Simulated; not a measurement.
# Ni2Cu3 at 7 levels of theory: results, times and hardware

Ni2Cu3 has 5 atoms, and is taken here with a charge of +1 and with spin multiplicity 1. A run at the MP2/def2-TZVP level (225 basis functions) finished in 81 s, on 4 threads of an Intel Xeon 6975P-C (Granite Rapids), building on an earlier run. Every run below took under five minutes.

Neighbour distances: Cu–Cu 2.47 Å, Ni–Cu 2.27 to 2.69 Å, Ni–Ni 2.17 Å. Single points, run with an electronic-structure code. Settings: def2-TZVP (225 functions); no search from other starts; started from an earlier run. Each run used 4 threads of an Intel Xeon 6975P-C (Granite Rapids).

| Method | Energy (hartree) | Correlation energy (hartree) | HOMO–LUMO gap (eV) | Wall time | Notes |
| --- | --- | --- | --- | --- | --- |
| LDA | −7924.54839 | – | – | 2.7 s |  |
| PBE-D4 | −7936.91377 | – | – | 4.6 s | also forces |
| B97M-V | −7936.38392 | – | 0.19 | 13 s |  |
| r²SCAN-D4 | −7937.99693 | – | 0.13 | 8.0 s |  |
| CAM-B3LYP-D4 | −7938.49224 | – | 4.27 | 15 s |  |
| PBE0-D4 | −7936.79890 | – | 2.10 | 16 s |  |
| MP2 | −7932.73266 | −2.72936 | – | 81 s | 37 frozen orbitals |

No ratio to PBE-D4 is drawn for the higher levels, since the runs differ in settings.

The MP2 run was launched with `dft run in.yaml --threads 4 --pin off --events-out ev --progress --plain --max-ram 4787MiB`.

Each time is the wall time of a single run on a shared host, where other jobs can slow it. The program was a development build of December 2026, and later builds may differ in speed. Results belong to these settings; their convergence is not shown here.
